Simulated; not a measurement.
# How long does r²SCAN take for SnGeH4O?

SnGeH4O (SMILES [OH][GeH2][SnH]) has 7 atoms, and is taken here as neutral and with spin multiplicity 1. A run at the r²SCAN-D4/def2-SVP level (92 basis functions) needed 1.6 s, on 2 threads of an Intel Xeon Platinum 8259CL (Cascade Lake).

Neighbour distances include: Sn–Ge 2.66 Å, Ge–O 1.79 Å, Sn–H 1.78 Å, Ge–H 1.52 to 1.54 Å. Single points, run with an electronic-structure code. Each run used 2 threads of an Intel Xeon Platinum 8259CL (Cascade Lake).

| Method | Basis | Energy (hartree) | HOMO–LUMO gap (eV) | Wall time | Notes |
| --- | --- | --- | --- | --- | --- |
| r²SCAN-D4 | def2-SVP (92 functions) | −2368.62851 | 1.65 | 1.6 s | no search from other starts; core potential |
| HF | STO-3G (54 functions) | −8091.18522 | – | 0.65 s |  |

No cost ratio is given, since the runs differ in settings.

The r²SCAN-D4/def2-SVP run was launched with `dft run input.yaml --threads 2 --pin off --max-ram 4350MiB --events-out events.jsonl --progress --plain --runs-dir runs`.

Times are wall-clock times, each measured once on a shared host, where other jobs can slow it. The program was a development build of December 2026, and later builds may differ in speed. Unless noted, its times include a search for a lower state from other starts. The results hold for the settings shown, and need not be converged.
